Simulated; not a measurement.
# Si52N at 3 levels of theory: results, times and hardware

The system is a supercell of composition Si52N with a charge of −1 per cell. A run at the HSE06 level (53 atoms, 1×1×1 shifted k mesh) needed 29 s, on one NVIDIA H100 GPU and 4 threads of an AMD EPYC 7R13 (Zen 3), building on an earlier run. Every run below took under a minute.

Cell: 53 atoms, edges of 11.604 Å, angles of 60°, 20.84 Å³ per atom. Single points with forces, run with an electronic-structure code. Settings: no spin polarisation. Each run used one NVIDIA H100 GPU and 4 threads of an AMD EPYC 7R13 (Zen 3).
- PBE (plane waves to 420 eV with PAW; 2×2×2 shifted mesh; started from an earlier run; also populations and analysis of states): 5.2 s; gap 0.11 eV, largest force 0.015 eV/Å
- r²SCAN (plane waves to 500 eV with PAW; 2×2×2 shifted mesh): 11 s; gap 0.11 eV, largest force 0.179 eV/Å
- HSE06 (plane waves to 420 eV with PAW; 1×1×1 shifted mesh; started from an earlier run; also populations and analysis of states): 29 s; gap 0.41 eV, largest force 0.627 eV/Å

No ratio to PBE is drawn for r²SCAN or HSE06, since the runs differ in settings. At one k point in this cell, the results of HSE06 may be off.

Times are wall-clock times, each measured once on a shared host, where other jobs can slow it. Other jobs may have used the GPU too. The times of the program are those of a development build of December 2026. Gaps lie between the cell's highest filled and lowest empty level on the k mesh. The results hold for the settings shown, and need not be converged.
